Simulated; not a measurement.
# The cost of calculations on K5H6

K5H6 has 11 atoms, and is taken here with a charge of −1 and with spin multiplicity 1. A run at the CCSD(T)/def2-SVPD level (183 basis functions) needed 1.8 min, on 4 threads of an Arm Neoverse V1, building on an earlier run. Every run below took under five minutes.

Neighbour distances: K–K 3.82 to 4.19 Å, K–H 2.49 to 2.73 Å. Single points, run with an electronic-structure code. Settings: no search from other starts. Each one ran with 4 threads of an Arm Neoverse V1.

| Method | Basis | Energy (hartree) | Correlation energy (hartree) | HOMO–LUMO gap (eV) | Wall time | Notes |
| --- | --- | --- | --- | --- | --- | --- |
| LDA | def2-TZVPD (234 functions) | −2994.42414 | – | 1.74 | 3.0 s | started from an earlier run |
| BLYP-D4 | def2-TZVPD (234 functions) | −3003.18330 | – | 1.53 | 8.0 s | started from an earlier run |
| r²SCAN-D4 | def2-TZVPD (234 functions) | −3002.99732 | – | 2.12 | 15 s | started from an earlier run |
| HF | STO-3G (71 functions) | −2968.49864 | – | 9.38 | 0.40 s |  |
| PBE0-D4 | def2-TZVPD (234 functions) | −3002.32999 | – | 2.86 | 11 s | started from an earlier run |
| ωB97X-V | def2-TZVPD (234 functions) | −3002.78560 | – | 5.73 | 29 s | started from an earlier run |
| MP2 | def2-TZVPD (234 functions) | −3000.12814 | −0.94662 | – | 7.0 s | 25 frozen orbitals; started from an earlier run |
| CCSD(T) | def2-SVPD (183 functions) | −2999.27454 | −0.47879 | – | 1.8 min | 25 frozen orbitals; started from an earlier run |

No ratio to LDA/def2-TZVPD is drawn for the higher levels, because of different settings or a start from an earlier run.

The CCSD(T)/def2-SVPD run was launched with `dft run in.yaml --threads 4 --pin off --events-out ev --progress --plain --max-ram 4787MiB`.

Times are wall-clock times, each measured once on a host shared with other jobs, which makes it rough. The program was a development build of December 2026, and later builds may differ in speed. The results hold for the settings shown, and need not be converged.
